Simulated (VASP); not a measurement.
# CaP2H2O7 at 2 levels of theory: results, times and hardware

The system is a periodic cell of composition CaP2H2O7. A run at the r²SCAN level (24 atoms, 4×4×3 k mesh) took 6.2 min in VASP, on one NVIDIA H100 GPU and 1 MPI rank on an AMD EPYC 7R13 (Zen 3). Every run below took under ten minutes.

Cell: 24 atoms, space group C2/c, edges of 5.531, 5.531 and 9.902 Å, angles of 97.2°, 97.2° and 94.7°, 12.36 Å³ per atom. Single points with forces, stress and field gradients, computed with VASP 6.6.1. Settings: a 4×4×3 k mesh; no spin polarisation. Hardware for each run: one NVIDIA H100 GPU and 1 MPI rank on an AMD EPYC 7R13 (Zen 3).

| Method | Basis | Gap (eV) | Pressure (GPa) | Largest force (eV/Å) | Wall time |
| --- | --- | --- | --- | --- | --- |
| PBE | PAW (Ca_sv, H, O, P), 520 eV | 5.71 | −0.1 | 0.088 | 1.9 min |
| r²SCAN | PAW (Ca_sv, H, O, P), 580 eV | 6.31 | −5.0 | 0.803 | 6.2 min |

No ratio is drawn from the two times, since the runs differ in settings. The time of r²SCAN includes a first step with PBE, which took 3.4 min. A busy host probably lengthened the run of r²SCAN.

Each step of the r²SCAN run was launched with `mpirun -np 1 vasp_std > vasp.out`.

Each time is the wall time of a single run on a host shared with other jobs, which makes it rough. Other jobs may have used the GPU too. Gaps are read on the k mesh, which can miss the band edges. The results hold for the settings shown, and need not be converged.
